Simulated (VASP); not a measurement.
# The cost of calculations on ThPb

The system is a crystal of composition ThPb. A run at the HSE06 level (2 atoms, 6×6×6 k mesh) took 74 min in VASP, with 1 MPI rank on an AMD EPYC (Zen 5).

Cell: 2 atoms, space group Pm-3m, edges of 3.940 Å, angles of 90°, 30.58 Å³ per atom. Single points with fields on a grid, computed with VASP 6.6.1.
- PBE+SOC (plane waves to 500 eV with PAW (Pb_d, Th); 10×10×10 mesh; noncollinear spin; also populations): 3.4 min with 1 MPI rank on an Intel Xeon; pressure −0.5 GPa
- HSE06 (plane waves to 400 eV with PAW (Pb_d, Th); 6×6×6 mesh; no spin polarisation): 74 min with 1 MPI rank on an AMD EPYC (Zen 5); no gap, pressure −1.1 GPa

No ratio is drawn from the two times, since the runs differ in hardware and settings. The time of HSE06 includes a first step with PBE, which took 13 s.

Each step of the HSE06 run was launched with `mpirun -np 1 vasp_std > vasp.out`.

Each time is the wall time of a single run on a host shared with other jobs, which makes it rough. The results hold for the settings shown, and need not be converged.
